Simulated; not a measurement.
# C8Nb: results and run times by method

C8Nb has 9 atoms, and is taken here with a charge of +1 and with spin multiplicity 1. A run at the CCSD(T)/def2-SVP level (143 basis functions) needed 2.4 min, on 4 threads of an Arm Neoverse V2, building on an earlier run. Every run below took under five minutes.

Neighbour distances: Nb–C 1.95 to 2.97 Å, C–C 1.30 to 1.31 Å. Single points, run with an electronic-structure code. Settings: no search from other starts; core potential; started from an earlier run.

| Method | Basis | Energy (hartree) | Correlation energy (hartree) | HOMO–LUMO gap (eV) | Wall time | Hardware | Notes |
| --- | --- | --- | --- | --- | --- | --- | --- |
| PBE-D4 | def2-TZVP (288 functions) | −360.96219 | – | 0.19 | 4.0 s | 4 threads, Arm Neoverse V2 |  |
| revPBE-D4 | def2-TZVP (288 functions) | −361.32525 | – | 0.24 | 3.9 s | 4 threads, Arm Neoverse V2 |  |
| r²SCAN-D4 | def2-TZVP (288 functions) | −361.14218 | – | 0.49 | 7.0 s | 4 threads, Intel Xeon at 2.6 GHz |  |
| PBE0-D4 | def2-TZVP (288 functions) | −360.88658 | – | 2.01 | 20 s | 4 threads, Arm Neoverse V2 |  |
| ωB97X-V | def2-TZVP (288 functions) | −361.08185 | – | 6.09 | 44 s | 4 threads, Arm Neoverse V2 |  |
| MP2 | def2-TZVP (288 functions) | −360.30543 | −1.60218 | – | 33 s | 4 threads, Arm Neoverse V2 | 8 frozen orbitals |
| RPA@PBE | def2-TZVP (288 functions) | −360.93801 | −2.34416 | – | 34 s | 4 threads, Arm Neoverse V2 | 8 frozen orbitals |
| CCSD(T) | def2-SVP (143 functions) | −359.74728 | −1.39964 | – | 2.4 min | 4 threads, Arm Neoverse V2 | 8 frozen orbitals |

No ratio to PBE-D4/def2-TZVP is drawn for the higher levels, because of different hardware or settings or a start from an earlier run. The T1 diagnostic reaches 0.048, so coupled cluster is less dependable here than usual.

The CCSD(T)/def2-SVP run was launched with `dft run in.yaml --threads 4 --pin off --events-out ev --progress --plain --max-ram 4787MiB`.

Times are wall-clock times, each measured once on a shared host, where other jobs can slow it. The times of the program are those of a development build of December 2026. The results hold for the settings shown, and need not be converged.
